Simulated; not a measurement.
# What r²SCAN and CCSD(T) cost for C5H6N2OS

C5H6N2OS (SMILES Cc1ncoc1C(N)=S) has 15 atoms, and is taken here as neutral and with spin multiplicity 1. A run at the CCSD(T)/def2-SVP level (160 basis functions) took 60 s, on 4 threads of an Arm Neoverse V2. Every run below took under five minutes.

Neighbour distances include: C–S 1.67 Å, C–O 1.36 to 1.39 Å, C–N 1.30 to 1.39 Å, C–C 1.39 to 1.49 Å. Single points, computed with an electronic-structure code. Each run used 4 threads of an Arm Neoverse V2.
- MP2 (def2-TZVPP, 374 functions; 13 frozen orbitals): 14 s; energy −775.87044 hartree, correlation energy −1.60544 hartree
- CCSD(T) (def2-SVP, 160 functions; 13 frozen orbitals): 60 s; energy −775.09848 hartree, correlation energy −1.39933 hartree

No cost ratio is given, since the runs differ in settings.

Another geometry was used too. Neighbour distances include: C–S 1.65 Å, C–O 1.32 to 1.36 Å, C–N 1.29 to 1.36 Å, C–C 1.39 to 1.48 Å. Single point, computed with an electronic-structure code. Settings: def2-SVP (160 functions); no search from other starts. r²SCAN-D4 took 2.4 s on 4 threads of an Arm Neoverse V2. Result: energy −776.42533 hartree.

The CCSD(T)/def2-SVP run was launched with `dft run input.yaml --threads 4 --pin off --max-ram 7830MiB --events-out events.jsonl --progress --plain --runs-dir runs`.

Each time is the wall time of a single run on a shared host, where other jobs can slow it. The times of the program are those of a development build of December 2026. Unless noted, its times include a search for a lower state from other starts. The results hold for the settings shown, and need not be converged.
